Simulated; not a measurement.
# What HF and r²SCAN cost for CH2Si2Sn

CH2Si2Sn (SMILES C1=[Si]=[Sn]=[SiH]1) has 6 atoms, and is taken here as neutral and with spin multiplicity 1. A run at the r²SCAN-D4/def2-SVP level (86 basis functions) needed 2.5 s, on 1 thread of an Arm Neoverse V2.

Neighbour distances: Sn–Si 2.45 to 2.66 Å, Si–C 1.83 to 1.84 Å, Si–H 1.47 Å, C–H 1.08 Å. Single points, run with an electronic-structure code. Hardware for each run: 1 thread of an Arm Neoverse V2.
- r²SCAN-D4 (def2-SVP, 86 functions; no search from other starts; core potential): 2.5 s; energy −832.31905 hartree
- HF (STO-3G, 52 functions): 0.74 s; energy −6572.91673 hartree

No ratio is drawn from the two times, since the runs differ in settings.

The r²SCAN-D4/def2-SVP run was launched with `dft run input.yaml --threads 1 --pin off --max-ram 2610MiB --events-out events.jsonl --progress --plain --runs-dir runs`.

Each time is the wall time of a single run on a shared host, where other jobs can slow it. The times of the program are those of a development build of December 2026. Unless noted, its times include a search for a lower state from other starts. Results belong to these settings; their convergence is not shown here.
